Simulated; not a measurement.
# Timings for Si3H5F: HF and r²SCAN

Si3H5F (SMILES F[Si][SiH2][SiH3]) has 9 atoms, and is taken here as neutral and with spin multiplicity 1. A run at the r²SCAN-D4/def2-SVP level (93 basis functions) finished in 4.5 s, on 1 thread of an Intel Xeon at 2.5 GHz (Skylake/Cascade Lake).

Neighbour distances: Si–Si 2.30 to 2.32 Å, Si–F 1.66 Å, Si–H 1.47 to 1.49 Å. Single points, run with an electronic-structure code. Each run used 1 thread of an Intel Xeon at 2.5 GHz (Skylake/Cascade Lake).
- r²SCAN-D4 (def2-SVP, 93 functions; no search from other starts): 4.5 s; energy −970.82819 hartree
- HF (STO-3G, 37 functions): 0.56 s; energy −957.73626 hartree

No cost ratio is given, since the runs differ in settings.

The r²SCAN-D4/def2-SVP run was launched with `dft run input.yaml --threads 1 --pin off --max-ram 2610MiB --events-out events.jsonl --progress --plain --runs-dir runs`.

Times are wall-clock times, each measured once on a host shared with other jobs, which makes it rough. The times of the program are those of a development build of December 2026. Unless noted, its times include a search for a lower state from other starts. The results hold for the settings shown, and need not be converged.
